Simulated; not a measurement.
# Timings for ZrSiH7O7F: PBE, CCSD(T) and more

ZrSiH7O7F has 17 atoms, and is taken here as neutral and with spin multiplicity 1. A run at the CCSD(T)/def2-TZVPP level took 39 s, on one NVIDIA H100 GPU and 4 threads of an AMD EPYC 7R13 (Zen 3). Every run below took under a minute.

Neighbour distances include: Zr–Si 3.16 Å, Zr–F 2.35 Å, Zr–O 1.91 to 2.65 Å, Si–O 1.64 to 1.68 Å. The geometry comes from a search for a transition state. Single points, computed with an electronic-structure code. Settings: def2-TZVPP; core potential. Hardware for each run: one NVIDIA H100 GPU and 4 threads of an AMD EPYC 7R13 (Zen 3).

| Method | Energy (hartree) | Dipole (D) | Wall time | Notes |
| --- | --- | --- | --- | --- |
| PBE-D4 | −967.22123 | 1.03 | 5.3 s | also forces |
| r²SCAN-D4 | −967.71099 | 1.08 | 3.4 s | also forces |
| B3LYP-D4 | −968.05430 | 1.11 | 3.9 s | also forces |
| PBE0-D4 | −967.20947 | 1.11 | 4.3 s | also forces |
| ωB97M-V | −967.72410 | 1.16 | 5.1 s | also forces |
| B2PLYP | −967.41261 | – | 4.3 s |  |
| MP2 | −966.26918 | – | 5.1 s |  |
| CCSD(T) | −966.36248 | – | 39 s |  |

No ratio to PBE-D4 is drawn for the higher levels, because of different settings or a GPU on a shared host.

Times are wall-clock times, each measured once on a host shared with other jobs, which makes it rough. Other jobs may have used the GPU too. The times of the program are those of a development build of December 2026. Unless noted, its times include a search for a lower state from other starts. The results hold for the settings shown, and need not be converged.
